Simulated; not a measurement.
# The cost of calculations on RuPt3

RuPt3 has 4 atoms, and is taken here with a charge of −1 and with spin multiplicity 2. A run at the RPA@PBE/def2-TZVPD level (169 basis functions) needed 37 s, on 4 threads of an Arm Neoverse N1, building on an earlier run. Every run below took under five minutes.

Neighbour distances: Pt–Pt 2.65 Å, Ru–Pt 2.40 to 2.43 Å. Single points, computed with an electronic-structure code. Settings: def2-TZVPD (169 functions); unrestricted; no search from other starts; core potential; started from an earlier run. Hardware for each run: 4 threads of an Arm Neoverse N1.

| Method | Energy (hartree) | Correlation energy (hartree) | Wall time | Notes |
| --- | --- | --- | --- | --- |
| PBE-D4 | −453.22013 | – | 37 s |  |
| revPBE-D4 | −453.37946 | – | 39 s |  |
| r²SCAN-D4 | −453.21737 | – | 1.7 min |  |
| BHLYP-D4 | −452.38592 | – | 93 s |  |
| CAM-B3LYP-D4 | −452.75101 | – | 79 s |  |
| PBE0-D4 | −452.95138 | – | 2.5 min | also forces |
| MP2 | −451.13132 | −1.78546 | 75 s | no frozen orbitals |
| RPA@PBE | −451.64250 | −2.52319 | 37 s | no frozen orbitals |

No ratio to PBE-D4 is drawn for the higher levels, because of different settings or a start from an earlier run. The highest filled level lies above zero in at least one run, where the extra charge is then held only by the finite basis. ⟨S²⟩ of the unrestricted determinant reaches 3.35, against 0.75 for a pure spin state.

The RPA@PBE run was launched with `dft run in.yaml --threads 4 --pin off --events-out ev --progress --plain --max-ram 3916MiB`.

Times are wall-clock times, each measured once on a shared host, where other jobs can slow it. The program was a development build of December 2026, and later builds may differ in speed. Results belong to these settings; their convergence is not shown here.
